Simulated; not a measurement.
# How long does PBE0 take for Cu5H5?

Cu5H5 has 10 atoms, and is taken here with a charge of −1 and with spin multiplicity 2. A run at the PBE0-D4/def2-SVP level (180 basis functions) finished in 14 s, on 4 threads of an Arm Neoverse V2, building on an earlier run.

Neighbour distances: Cu–Cu 2.34 to 2.86 Å, Cu–H 1.60 to 1.77 Å. Single points, run with an electronic-structure code. Settings: def2-SVP (180 functions); unrestricted; no search from other starts; started from an earlier run. Hardware for each run: 4 threads of an Arm Neoverse V2.
- PBE-D4: 7.5 s; energy −8203.34228 hartree
- PBE0-D4: 14 s; energy −8203.34152 hartree

No cost ratio is given, because of a start from an earlier run. The highest filled level lies above zero in at least one run, where the extra charge is then held only by the finite basis.

The PBE0-D4 run was launched with `dft run in.yaml --threads 4 --pin off --events-out ev --progress --plain --max-ram 4787MiB`.

Times are wall-clock times, each measured once on a shared host, where other jobs can slow it. The times of the program are those of a development build of December 2026. The results hold for the settings shown, and need not be converged.
